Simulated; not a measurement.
# RuH2 at 13 levels of theory: results, times and hardware

RuH2 has 3 atoms, and is taken here as neutral and with spin multiplicity 3, which need not be its ground state. A run at the CCSD(T)/def2-QZVPP level (148 basis functions) needed 31 s, on one NVIDIA H100 GPU and 2 threads of an AMD EPYC 7R13 (Zen 3). Every run below took under five minutes.

Neighbour distances: Ru–H 1.56 Å. Single points, run with an electronic-structure code. Settings: unrestricted; core potential.

| Method | Basis | Energy (hartree) | Correlation energy (hartree) | Wall time | Hardware | Notes |
| --- | --- | --- | --- | --- | --- | --- |
| BLYP | def2-QZVPP (148 functions) | −95.99306 | – | 22 s | 1 × NVIDIA H100 + 2 threads, AMD EPYC 7R13 (Zen 3) |  |
| PBE | def2-QZVPP (148 functions) | −96.03836 | – | 12 s | 1 × NVIDIA H100 + 2 threads, AMD EPYC 7R13 (Zen 3) |  |
| B97M-V | def2-QZVPP (148 functions) | −96.00974 | – | 25 s | 1 × NVIDIA H100 + 2 threads, AMD EPYC 7R13 (Zen 3) |  |
| r²SCAN | def2-QZVPP (148 functions) | −96.05438 | – | 27 s | 1 × NVIDIA H100 + 2 threads, AMD EPYC 7R13 (Zen 3) |  |
| HF | def2-QZVPP (148 functions) | −95.21556 | – | 9.5 s | 1 thread, AMD EPYC 7R13 (Zen 3) |  |
| B3LYP | def2-QZVPP (148 functions) | −96.05594 | – | 8.0 s | 1 × NVIDIA H100 + 2 threads, AMD EPYC 7R13 (Zen 3) |  |
| PBE0 | def2-QZVPP (148 functions) | −96.00070 | – | 8.0 s | 1 × NVIDIA H100 + 2 threads, AMD EPYC 7R13 (Zen 3) |  |
| ωB97M-V | def2-QZVPP (148 functions) | −95.91169 | – | 15 s | 1 × NVIDIA H100 + 2 threads, AMD EPYC 7R13 (Zen 3) |  |
| B2PLYP | def2-QZVPP (148 functions) | −95.82917 | – | 12 s | 1 × NVIDIA H100 + 2 threads, AMD EPYC 7R13 (Zen 3) | 4 frozen orbitals |
| MP2 | def2-TZVP (52 functions) | −95.43128 | −0.22286 | 2.4 s | 1 thread, AMD EPYC | 4 frozen orbitals; no search from other starts |
| RPA@PBE | def2-SVP (41 functions) | −95.50452 | −0.34881 | 23 s | 1 thread, AMD EPYC | 4 frozen orbitals |
| CCSD(T) | def2-QZVPP (148 functions) | −95.53387 | −0.31831 | 31 s | 1 × NVIDIA H100 + 2 threads, AMD EPYC 7R13 (Zen 3) | 4 frozen orbitals |
| CCSDT(Q) | def2-SVP (41 functions) | −95.41000 | −0.22606 | 2.2 min | 1 thread, AMD EPYC | 4 frozen orbitals |

No ratio to PBE/def2-QZVPP is drawn for the higher levels, because of different hardware or settings or searches for a lower state. The T1 diagnostic reaches 0.048, so coupled cluster is less dependable here than usual. A busy host probably lengthened the run of RPA@PBE/def2-SVP.

The CCSD(T)/def2-QZVPP run was launched with `dft run in.yaml --threads 2 --pin off --events-out ev --progress --plain --max-ram 24576MiB --backend cuda --devices 0, --max-vram 18GiB`.

Each time is the wall time of a single run on a host shared with other jobs, which makes it rough. Other jobs may have used the GPU too. The program was a development build of December 2026, and later builds may differ in speed. Unless noted, its times include a search for a lower state from other starts. The results hold for the settings shown, and need not be converged.
